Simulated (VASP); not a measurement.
# How long does r²SCAN take for MgB2?

The system is a periodic cell of composition MgB2. A relaxation of cell and atoms at the r²SCAN level (3 atoms, 7×6×5 shifted k mesh) finished in 5.4 min in VASP, with 1 MPI rank on an Intel Xeon 6975P-C (Granite Rapids). Every run below took under ten minutes.

Starting cell: 3 atoms, space group P1, edges of 3.179, 3.278 and 3.504 Å, angles of 88.7°, 90° and 122.1°, 10.30 Å³ per atom. Relaxation of cell and atoms, computed with VASP 6.6.1. Settings: plane waves to 600 eV with PAW (B, Mg); a 7×6×5 shifted k mesh; no spin polarisation. r²SCAN took 5.4 min with 1 MPI rank on an Intel Xeon 6975P-C (Granite Rapids). Result: relaxed volume 9.53 Å³/atom, no gap.

The time of r²SCAN includes a first step with PBE, which took 11 s.

Another cell: 3 atoms, edges of 3.075, 3.075 and 3.525 Å, angles of 90°, 90° and 120°, 9.62 Å³ per atom. Single point with forces and stress, run with VASP 6.6.1. Settings: plane waves to 600 eV with PAW (B, Mg); an 8×8×6 k mesh; no spin polarisation. PBE took 45 s with 1 MPI rank on an Intel Xeon Platinum 8481C (Sapphire Rapids). Result: no gap, pressure 0.0 GPa, largest force 0.235 eV/Å.

Each step of the r²SCAN run was launched with `mpirun -np 1 vasp_std > vasp.out`.

Times are wall-clock times, each measured once on a shared host, where other jobs can slow it. Results belong to these settings; their convergence is not shown here.
